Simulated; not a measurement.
# TiI3F: results and run times by method

TiI3F has 5 atoms, and is taken here with a charge of +1 and with spin multiplicity 2. A run at the PBE0/def2-SVPD level (162 basis functions) took 40 s, on 2 threads of an Arm Neoverse V1.

Neighbour distances: Ti–I 2.53 Å, Ti–F 1.71 Å. Single point, run with an electronic-structure code. Settings: def2-SVPD (162 functions); unrestricted; core potential. PBE0 took 40 s on 2 threads of an Arm Neoverse V1. Result: energy −1841.88013 hartree.

Another geometry was used too. Neighbour distances: Ti–I 2.53 Å, Ti–F 1.73 Å. Single point with forces, run with an electronic-structure code. Settings: x2c-TZVPPall (275 functions); unrestricted. BLYP took 38 s on 4 threads of an Arm Neoverse V2. Result: energy −22301.86822 hartree.

The PBE0/def2-SVPD run was launched with `dft run input.yaml --threads 2 --pin off --max-ram 5220MiB --events-out events.jsonl --progress --plain --runs-dir runs`.

Times are wall-clock times, each measured once on a shared host, where other jobs can slow it. The program was a development build of December 2026, and later builds may differ in speed. Unless noted, its times include a search for a lower state from other starts. The results hold for the settings shown, and need not be converged.
